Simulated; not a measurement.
# Si2IF: results and run times by method

Si2IF has 4 atoms, and is taken here as neutral and with spin multiplicity 1. A run at the CCSD(T)/def2-TZVPP level (165 basis functions) finished in 66 s, on 2 threads of an Arm Neoverse V1. Every run below took under five minutes.

Neighbour distances: Si–I 2.67 Å, Si–Si 2.31 Å, Si–F 1.90 Å. Single points, run with an electronic-structure code. Settings: def2-TZVPP (165 functions); core potential. Each one ran with 2 threads of an Arm Neoverse V1.

| Method | Energy (hartree) | Correlation energy (hartree) | HOMO–LUMO gap (eV) | Wall time | Notes |
| --- | --- | --- | --- | --- | --- |
| PBE-D4 | −976.22808 | – | – | 2.0 s |  |
| r²SCAN-D4 | −976.63033 | – | – | 6.0 s |  |
| B3LYP-D4 | −976.75004 | – | – | 3.0 s |  |
| PBE0-D4 | −976.29188 | – | 4.19 | 3.4 s |  |
| ωB97M-V | −976.54216 | – | – | 12 s |  |
| CCSD(T) | −974.99105 | −0.97402 | – | 66 s | 15 frozen orbitals |

On like hardware and at like settings, r²SCAN-D4 took about 2.9 times as long as PBE-D4, ωB97M-V about 5.6 times and CCSD(T) about 32 times.

The CCSD(T) run was launched with `dft run in.yaml --threads 2 --pin off --events-out ev --progress --plain --max-ram 4352MiB`.

Times are wall-clock times, each measured once on a host shared with other jobs, which makes it rough. The times of the program are those of a development build of December 2026. Unless noted, its times include a search for a lower state from other starts. Results belong to these settings; their convergence is not shown here.
